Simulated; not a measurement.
# Timings for C2H7Sn: r²SCAN, CCSD(T) and more

C2H7Sn (SMILES [CH3][SnH+][CH3]) has 10 atoms, and is taken here with a charge of +1 and with spin multiplicity 1. A run at the CCSD(T)/def2-TZVP level (154 basis functions) finished in 35 s, on 2 threads of an Arm Neoverse V1. Every run below took under a minute.

Neighbour distances: Sn–C 2.16 Å, Sn–H 1.73 Å, C–H 1.10 to 1.11 Å. Single points, run with an electronic-structure code. Settings: core potential. Each run used 2 threads of an Arm Neoverse V1.

| Method | Basis | Energy (hartree) | Correlation energy (hartree) | HOMO–LUMO gap (eV) | Wall time | Notes |
| --- | --- | --- | --- | --- | --- | --- |
| PBE0 | def2-TZVPD (193 functions) | −294.36840 | – | 5.73 | 5.1 s | also forces |
| CCSD(T) | def2-TZVP (154 functions) | −293.62452 | −0.69913 | – | 35 s | 6 frozen orbitals |

No ratio is drawn from the two times, since the runs differ in settings.

Another geometry was used too. Neighbour distances: Sn–C 2.20 Å, Sn–H 1.75 Å, C–H 1.09 Å. Single point, run with an electronic-structure code. Settings: def2-SVP (89 functions); no search from other starts; core potential. r²SCAN-D4 took 1.5 s on 2 threads of an Arm Neoverse V1. Result: energy −294.38686 hartree.

The CCSD(T)/def2-TZVP run was launched with `dft run input.yaml --threads 2 --pin off --max-ram 4350MiB --events-out events.jsonl --progress --plain --runs-dir runs`.

Each time is the wall time of a single run on a shared host, where other jobs can slow it. The times of the program are those of a development build of December 2026. Unless noted, its times include a search for a lower state from other starts. The results hold for the settings shown, and need not be converged.
